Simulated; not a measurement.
Timings for CH5BOSi: PBE, CCSD(T) and more

CH5BOSi (SMILES OC=B[SiH3]) has 9 atoms, and is taken here as neutral and with spin multiplicity 1. A run at the CCSD(T)/def2-TZVPP level (205 basis functions) finished in 68 s, on 2 threads of an Arm Neoverse V2. Every run below took under five minutes.

Neighbour distances include: B–Si 1.96 Å, C–O 1.36 Å, B–C 1.40 Å, Si–H 1.49 Å. Single points, computed with an electronic-structure code. Settings: def2-TZVPP (205 functions). Each run used 2 threads of an Arm Neoverse V2.

Method     Energy (hartree)  Correlation energy (hartree)  HOMO–LUMO gap (eV)  Wall time  Notes
PBE-D4     −430.32643        –                             –                   2.1 s
r²SCAN-D4  −430.54195        –                             –                   4.3 s
B3LYP-D4   −430.69045        –                             –                   2.8 s
PBE0-D4    −430.36256        –                             3.57                2.9 s
ωB97M-V    −430.56421        –                             –                   9.0 s
CCSD(T)    −429.91214        −0.68160                      –                   68 s       8 frozen orbitals

On like hardware and at like settings, r²SCAN-D4 took about 2.0 times as long as PBE-D4, ωB97M-V about 4.2 times and CCSD(T) about 31 times.

The CCSD(T) run was launched with:
    dft run in.yaml --threads 2 --pin off --events-out ev --progress --plain --max-ram 4352MiB

Each time is the wall time of a single run on a shared host, where other jobs can slow it. The times of the program are those of a development build of December 2026. Unless noted, its times include a search for a lower state from other starts. The results hold for the settings shown, and need not be converged.
